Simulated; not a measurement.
# What MP2 and CCSD(T) cost for C4H4B2F2

C4H4B2F2 (SMILES BC(C#C)=CB(F)F) has 12 atoms, and is taken here as neutral and with spin multiplicity 1. A run at the CCSD(T)/def2-SVP level (132 basis functions) finished in 23 s, on 4 threads of an Arm Neoverse V1.

Neighbour distances include: B–F 1.31 to 1.38 Å, C–C 1.22 to 1.42 Å, B–C 1.51 to 1.58 Å, C–H 1.07 to 1.09 Å. Single points, run with an electronic-structure code. Each one ran with 4 threads of an Arm Neoverse V1.

| Method | Basis | Energy (hartree) | Correlation energy (hartree) | Wall time | Notes |
| --- | --- | --- | --- | --- | --- |
| MP2 | def2-TZVPP (304 functions) | −403.53763 | −1.29662 | 7.2 s | 8 frozen orbitals |
| CCSD(T) | def2-SVP (132 functions) | −402.87961 | −1.11323 | 23 s | 8 frozen orbitals |

No cost ratio is given, since the runs differ in settings.

The CCSD(T)/def2-SVP run was launched with `dft run input.yaml --threads 4 --pin off --max-ram 7830MiB --events-out events.jsonl --progress --plain --runs-dir runs`.

Each time is the wall time of a single run on a shared host, where other jobs can slow it. The times of the program are those of a development build of December 2026. Unless noted, its times include a search for a lower state from other starts. The results hold for the settings shown, and need not be converged.
